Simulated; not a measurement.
# What r²SCAN and PBE0 cost for C2H2FSe

C2H2FSe (SMILES C=C(F)[Se-]) has 6 atoms, and is taken here with a charge of −1 and with spin multiplicity 3, which need not be its ground state. A run at the PBE0/def2-TZVPD level (189 basis functions) finished in 2.1 min, on 2 threads of an Arm Neoverse V1. Every run below took under five minutes.

Neighbour distances: C–Se 1.86 Å, C–F 1.38 Å, C–C 1.35 Å, C–H 1.09 Å. Single point, computed with an electronic-structure code. Settings: def2-TZVPD (189 functions); unrestricted. PBE0 took 2.1 min on 2 threads of an Arm Neoverse V1. Result: energy −2578.32168 hartree.

Another geometry was used too. Neighbour distances: C–Se 1.86 Å, C–F 1.36 Å, C–C 1.33 Å, C–H 1.07 to 1.08 Å. Single point, run with an electronic-structure code. Settings: def2-SVPD (120 functions); unrestricted; no search from other starts. r²SCAN-D4 took 5.4 s on 2 threads of an Arm Neoverse V1. Result: energy −2578.20648 hartree.

The PBE0/def2-TZVPD run was launched with `dft run input.yaml --threads 2 --pin off --max-ram 4350MiB --events-out events.jsonl --progress --plain --runs-dir runs`.

Times are wall-clock times, each measured once on a host shared with other jobs, which makes it rough. The times of the program are those of a development build of December 2026. Unless noted, its times include a search for a lower state from other starts. The results hold for the settings shown, and need not be converged.
